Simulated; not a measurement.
# C5H4BNO: results and run times by method

C5H4BNO (SMILES Bc1ncc(C#C)o1) has 12 atoms, and is taken here as neutral and with spin multiplicity 1. A run at the CCSD(T)/def2-SVP level (132 basis functions) took 33 s, on 2 threads of an Arm Neoverse V2.

Neighbour distances include: C–O 1.35 to 1.38 Å, C–N 1.32 to 1.35 Å, C–C 1.21 to 1.41 Å, B–C 1.53 Å. Single points, computed with an electronic-structure code. Hardware for each run: 2 threads of an Arm Neoverse V2.

| Method | Basis | Energy (hartree) | Correlation energy (hartree) | Wall time | Notes |
| --- | --- | --- | --- | --- | --- |
| MP2 | def2-TZVPP (304 functions) | −346.97667 | −1.28826 | 11 s | 8 frozen orbitals |
| CCSD(T) | def2-SVP (132 functions) | −346.43033 | −1.13582 | 33 s | 8 frozen orbitals |

No cost ratio is given, since the runs differ in settings.

Another geometry was used too. Neighbour distances include: C–O 1.34 to 1.36 Å, C–N 1.32 to 1.34 Å, C–C 1.20 to 1.40 Å, B–C 1.53 Å. Single point, computed with an electronic-structure code. Settings: def2-SVP (132 functions); no search from other starts. r²SCAN-D4 took 2.3 s on 2 threads of an Arm Neoverse V2. Result: energy −347.20054 hartree, HOMO–LUMO gap 3.25 eV.

The CCSD(T)/def2-SVP run was launched with `dft run input.yaml --threads 2 --pin off --max-ram 5220MiB --events-out events.jsonl --progress --plain --runs-dir runs`.

Each time is the wall time of a single run on a shared host, where other jobs can slow it. The program was a development build of December 2026, and later builds may differ in speed. Unless noted, its times include a search for a lower state from other starts. The results hold for the settings shown, and need not be converged.
